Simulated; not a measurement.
B7P7 at 7 levels of theory: results, times and hardware

B7P7 has 14 atoms, and is taken here as neutral and with spin multiplicity 1. A run at the CCSD(T)/def2-TZVPP level (511 basis functions) took 2.7 min, on one NVIDIA H100 GPU and 2 threads of an AMD EPYC 7R13 (Zen 3), building on an earlier run.

Neighbour distances: P–P 2.24 to 2.29 Å, B–P 1.79 to 2.11 Å, B–B 1.70 to 1.94 Å. Single points, run with an electronic-structure code. Settings: no search from other starts.

Method     Basis                       Energy (hartree)  Correlation energy (hartree)  HOMO–LUMO gap (eV)  Dipole (D)  Wall time  Hardware                                            Notes
PBE-D4     def2-TZVP (476 functions)   −2562.32963       –                             1.27                0.69        4.3 s      1 × NVIDIA H100 + 2 threads, AMD EPYC 7R13 (Zen 3)  density fitting; started from an earlier run; also forces
r²SCAN-D4  def2-TZVP (476 functions)   −2563.35443       –                             1.43                –           4.6 s      1 × NVIDIA H100 + 2 threads, AMD EPYC 7R13 (Zen 3)  density fitting; started from an earlier run
PBE0-D4    def2-TZVP (476 functions)   −2562.52894       –                             2.72                –           3.9 s      1 × NVIDIA H100 + 2 threads, AMD EPYC 7R13 (Zen 3)  density fitting; started from an earlier run
B2PLYP     6-31G* (224 functions)      −2562.21521       –                             –                   –           2.1 min    2 threads, AMD EPYC 7R13 (Zen 3)                    42 frozen orbitals; unrestricted; also forces
MP2        def2-TZVP (476 functions)   −2559.76373       −1.78652                      –                   –           3.6 s      1 × NVIDIA H100 + 2 threads, AMD EPYC 7R13 (Zen 3)  42 frozen orbitals; started from an earlier run
RPA@PBE    def2-TZVP (476 functions)   −2560.61339       −2.78450                      –                   –           5.0 s      1 × NVIDIA H100 + 2 threads, AMD EPYC 7R13 (Zen 3)  42 frozen orbitals; started from an earlier run
CCSD(T)    def2-TZVPP (511 functions)  −2559.91423       −1.93674                      –                   –           2.7 min    1 × NVIDIA H100 + 2 threads, AMD EPYC 7R13 (Zen 3)  42 frozen orbitals; started from an earlier run

No ratio to PBE-D4/def2-TZVP is drawn for the higher levels, since the runs differ in hardware or settings.

The CCSD(T)/def2-TZVPP run was launched with:
    dft run in.yaml --threads 2 --pin off --events-out ev --progress --plain --max-ram 22528MiB --backend cuda --devices 0, --max-vram 18GiB

Times are wall-clock times, each measured once on a host shared with other jobs, which makes it rough. Other jobs may have used the GPU too. The program was a development build of December 2026, and later builds may differ in speed. The results hold for the settings shown, and need not be converged.
